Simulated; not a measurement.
# Timings for C7H4N2O: r²SCAN, CCSD(T) and more

C7H4N2O (SMILES N#Cc1cccnc1C=O) has 14 atoms, and is taken here as neutral and with spin multiplicity 1. A run at the CCSD(T)/def2-SVP level (160 basis functions) needed 2.5 min, on 2 threads of an Arm Neoverse V1.

Neighbour distances: C–O 1.20 Å, C–N 1.16 to 1.34 Å, C–C 1.39 to 1.50 Å, C–H 1.09 to 1.12 Å. Single points, run with an electronic-structure code. Each run used 2 threads of an Arm Neoverse V1.
- MP2 (def2-TZVPP, 366 functions; 10 frozen orbitals): 34 s; energy −452.98941 hartree, correlation energy −1.68177 hartree
- CCSD(T) (def2-SVP, 160 functions; 10 frozen orbitals): 2.5 min; energy −452.27139 hartree, correlation energy −1.47532 hartree

No ratio is drawn from the two times, since the runs differ in settings.

Another geometry was used too. Neighbour distances: C–O 1.20 Å, C–N 1.15 to 1.33 Å, C–C 1.38 to 1.48 Å, C–H 1.08 to 1.10 Å. Single point, computed with an electronic-structure code. Settings: def2-SVP (160 functions); no search from other starts. r²SCAN-D4 took 5.1 s on 2 threads of an Arm Neoverse V1. Result: energy −453.25551 hartree, HOMO–LUMO gap 2.88 eV.

The CCSD(T)/def2-SVP run was launched with `dft run input.yaml --threads 2 --pin off --max-ram 5220MiB --events-out events.jsonl --progress --plain --runs-dir runs`.

Each time is the wall time of a single run on a host shared with other jobs, which makes it rough. The times of the program are those of a development build of December 2026. Unless noted, its times include a search for a lower state from other starts. The results hold for the settings shown, and need not be converged.
